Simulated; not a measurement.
# C5H4FNSe at 2 levels of theory: results, times and hardware

C5H4FNSe (SMILES C=Cc1nc[se]c1F) has 12 atoms, and is taken here as neutral and with spin multiplicity 1. A run at the r²SCAN-D4/def2-SVP level (150 basis functions) finished in 2.6 s, on 4 threads of an Arm Neoverse V1. Every run below took under ten seconds.

Neighbour distances include: C–Se 1.86 to 1.90 Å, C–F 1.33 Å, C–N 1.27 to 1.36 Å, C–C 1.33 to 1.45 Å. Single points, run with an electronic-structure code. Each one ran with 4 threads of an Arm Neoverse V1.

| Method | Basis | Energy (hartree) | Wall time | Notes |
| --- | --- | --- | --- | --- |
| r²SCAN-D4 | def2-SVP (150 functions) | −2748.29666 | 2.6 s | no search from other starts |
| HF | STO-3G (57 functions) | −2714.61324 | 0.30 s |  |

No cost ratio is given, since the runs differ in settings.

The r²SCAN-D4/def2-SVP run was launched with `dft run input.yaml --threads 4 --pin off --max-ram 7830MiB --events-out events.jsonl --progress --plain --runs-dir runs`.

Times are wall-clock times, each measured once on a host shared with other jobs, which makes it rough. The times of the program are those of a development build of December 2026. Unless noted, its times include a search for a lower state from other starts. Results belong to these settings; their convergence is not shown here.
